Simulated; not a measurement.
# What r²SCAN and CCSD(T) cost for C4H8F2OSi

C4H8F2OSi (SMILES C=C(CCO)[SiH](F)F) has 16 atoms, and is taken here as neutral and with spin multiplicity 1. A run at the CCSD(T)/def2-SVP level (156 basis functions) finished in 50 s, on 4 threads of an Arm Neoverse V2. Every run below took under a minute.

Neighbour distances include: Si–F 1.63 Å, Si–C 1.87 Å, C–O 1.42 Å, C–C 1.34 to 1.53 Å. Single points, run with an electronic-structure code. Hardware for each run: 4 threads of an Arm Neoverse V2.
- MP2 (def2-TZVPP, 371 functions; 12 frozen orbitals): 11 s; energy −720.64126 hartree, correlation energy −1.52420 hartree
- CCSD(T) (def2-SVP, 156 functions; 12 frozen orbitals): 50 s; energy −719.77878 hartree, correlation energy −1.29151 hartree

No ratio is drawn from the two times, since the runs differ in settings.

Another geometry was used too. Neighbour distances include: Si–F 1.60 to 1.61 Å, Si–C 1.89 Å, C–O 1.41 Å, C–C 1.33 to 1.53 Å. Single point, computed with an electronic-structure code. Settings: def2-SVP (156 functions); no search from other starts. r²SCAN-D4 took 2.1 s on 4 threads of an Arm Neoverse V2. Result: energy −721.07941 hartree.

The CCSD(T)/def2-SVP run was launched with `dft run input.yaml --threads 4 --pin off --max-ram 7830MiB --events-out events.jsonl --progress --plain --runs-dir runs`.

Times are wall-clock times, each measured once on a shared host, where other jobs can slow it. The times of the program are those of a development build of December 2026. Unless noted, its times include a search for a lower state from other starts. The results hold for the settings shown, and need not be converged.
